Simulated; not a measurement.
# The cost of calculations on C3H3O

C3H3O (SMILES C=C=C[O-]) has 7 atoms, and is taken here with a charge of −1 and with spin multiplicity 1. A run at the CCSD(T)/def2-TZVPPD level (202 basis functions) took 77 s, on 2 threads of an Arm Neoverse V1.

Neighbour distances: C–O 1.26 Å, C–C 1.32 to 1.37 Å, C–H 1.10 to 1.12 Å. Single points, computed with an electronic-structure code. Settings: def2-TZVPPD (202 functions). Hardware for each run: 2 threads of an Arm Neoverse V1.
- PBE-D4: 2.1 s; energy −191.15619 hartree
- r²SCAN-D4: 4.0 s; energy −191.26923 hartree
- B3LYP-D4: 2.9 s; energy −191.39202 hartree
- PBE0-D4: 2.5 s; energy −191.15316 hartree, HOMO–LUMO gap 4.20 eV
- ωB97M-V: 9.5 s; energy −191.30195 hartree
- CCSD(T) (4 frozen orbitals): 77 s; energy −190.98564 hartree, correlation energy −0.77854 hartree

On like hardware and at like settings, r²SCAN-D4 took about 1.9 times as long as PBE-D4, ωB97M-V about 4.5 times and CCSD(T) about 37 times.

The CCSD(T) run was launched with `dft run in.yaml --threads 2 --pin off --events-out ev --progress --plain --max-ram 4352MiB`.

Times are wall-clock times, each measured once on a host shared with other jobs, which makes it rough. The program was a development build of December 2026, and later builds may differ in speed. Unless noted, its times include a search for a lower state from other starts. The results hold for the settings shown, and need not be converged.
